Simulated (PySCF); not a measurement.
# The cost of calculations on C2H12B6

C2H12B6 has 20 atoms, and is taken here as neutral and with spin multiplicity 1. An NMR calculation at the PBE0/6-311G** level (216 basis functions) finished in 33 s in PySCF, on 1 thread of an Arm Neoverse V1. Every run below took under a minute.

Neighbour distances include: C–C 1.33 Å, B–C 1.56 Å, B–B 1.63 to 1.97 Å, C–H 1.08 to 1.09 Å. NMR calculations, run with PySCF 2.14.0 (with in-house routines). Settings: density fitting. Each run used 1 thread of an Arm Neoverse V1.

| Method | Basis | Mean C shielding (ppm) | Mean H shielding (ppm) | HOMO–LUMO gap (eV) | Wall time | Notes |
| --- | --- | --- | --- | --- | --- | --- |
| BHandHLYP | pcSseg-1 (196 functions) | 44.3 | 29.07 | 6.87 | 29 s | continuum solvent, chloroform |
| PBE0 | 6-311G** (216 functions) | 51.0 | 28.84 | 4.92 | 33 s |  |

No cost ratio is given, since the runs differ in settings.

Each time is the wall time of a single run on a shared host, where other jobs can slow it. The results hold for the settings shown, and need not be converged.
